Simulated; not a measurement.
# BGe2H: results and run times by method

BGe2H has 4 atoms, and is taken here as neutral and with spin multiplicity 3, which need not be its ground state. A run at the RPA@PBE/cc-pVTZ level (130 basis functions) finished in 19 s, on one NVIDIA H100 GPU and 2 threads of an AMD EPYC 7R13 (Zen 3). Every run below took under five minutes.

Neighbour distances: Ge–Ge 2.28 Å, B–Ge 2.10 Å, Ge–H 1.54 Å. Single points, run with an electronic-structure code. Settings: cc-pVTZ (130 functions); unrestricted.

| Method | Energy (hartree) | Correlation energy (hartree) | Dipole (D) | Wall time | Hardware | Notes |
| --- | --- | --- | --- | --- | --- | --- |
| PBE | −4178.68100 | – | – | 21 s | 1 × NVIDIA H100 + 2 threads, AMD EPYC 7R13 (Zen 3) |  |
| r²SCAN | −4179.31103 | – | 0.31 | 18 s | 1 × NVIDIA H100 + 2 threads, AMD EPYC 7R13 (Zen 3) | also forces |
| HF | −4175.91453 | – | – | 80 s | 1 thread, AMD EPYC 7R13 (Zen 3) |  |
| B3LYP | −4179.43898 | – | – | 11 s | 1 × NVIDIA H100 + 2 threads, AMD EPYC 7R13 (Zen 3) |  |
| BHLYP | −4179.28338 | – | – | 9.0 s | 1 × NVIDIA H100 + 2 threads, AMD EPYC 7R13 (Zen 3) |  |
| ωB97M-V | −4179.08660 | – | 1.00 | 14 s | 1 × NVIDIA H100 + 2 threads, AMD EPYC 7R13 (Zen 3) | also forces |
| B2PLYP | −4178.47876 | – | – | 11 s | 1 × NVIDIA H100 + 2 threads, AMD EPYC 7R13 (Zen 3) | 29 frozen orbitals |
| RPA@PBE | −4176.34806 | −0.52476 | – | 19 s | 1 × NVIDIA H100 + 2 threads, AMD EPYC 7R13 (Zen 3) | 29 frozen orbitals |

No ratio to PBE is drawn for the higher levels, because of different settings or searches for a lower state. ⟨S²⟩ of the unrestricted determinant reaches 2.62, against 2.00 for a pure spin state.

The RPA@PBE run was launched with `dft run in.yaml --threads 2 --pin off --events-out ev --progress --plain --max-ram 24576MiB --backend cuda --devices 0, --max-vram 18GiB`.

Times are wall-clock times, each measured once on a host shared with other jobs, which makes it rough. Other jobs may have used the GPU too. The program was a development build of December 2026, and later builds may differ in speed. Unless noted, its times include a search for a lower state from other starts. The results hold for the settings shown, and need not be converged.
